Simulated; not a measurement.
# C3H5FN2Si at 3 levels of theory: results, times and hardware

C3H5FN2Si (SMILES Fc1nc([SiH3])c[nH]1) has 12 atoms, and is taken here as neutral and with spin multiplicity 1. A run at the CCSD(T)/def2-SVP level (127 basis functions) needed 21 s, on 2 threads of an Intel Xeon Platinum 8259CL (Cascade Lake). Every run below took under a minute.

Neighbour distances include: Si–C 1.87 Å, C–F 1.33 Å, C–N 1.30 to 1.40 Å, C–C 1.39 Å. Single points, run with an electronic-structure code. Hardware for each run: 2 threads of an Intel Xeon Platinum 8259CL (Cascade Lake).
- MP2 (def2-TZVPP, 298 functions; 11 frozen orbitals): 12 s; energy −615.14480 hartree, correlation energy −1.24025 hartree
- CCSD(T) (def2-SVP, 127 functions; 11 frozen orbitals): 21 s; energy −614.49594 hartree, correlation energy −1.07162 hartree

No cost ratio is given, since the runs differ in settings.

Another geometry was used too. Neighbour distances include: Si–C 1.87 Å, C–F 1.33 Å, C–N 1.29 to 1.38 Å, C–C 1.37 Å. Single point, computed with an electronic-structure code. Settings: def2-SVP (127 functions); no search from other starts. r²SCAN-D4 took 2.4 s on 2 threads of an Intel Xeon Platinum 8259CL (Cascade Lake). Result: energy −615.62362 hartree, HOMO–LUMO gap 5.60 eV.

The CCSD(T)/def2-SVP run was launched with `dft run input.yaml --threads 2 --pin off --max-ram 5220MiB --events-out events.jsonl --progress --plain --runs-dir runs`.

Times are wall-clock times, each measured once on a host shared with other jobs, which makes it rough. The program was a development build of December 2026, and later builds may differ in speed. Unless noted, its times include a search for a lower state from other starts. The results hold for the settings shown, and need not be converged.
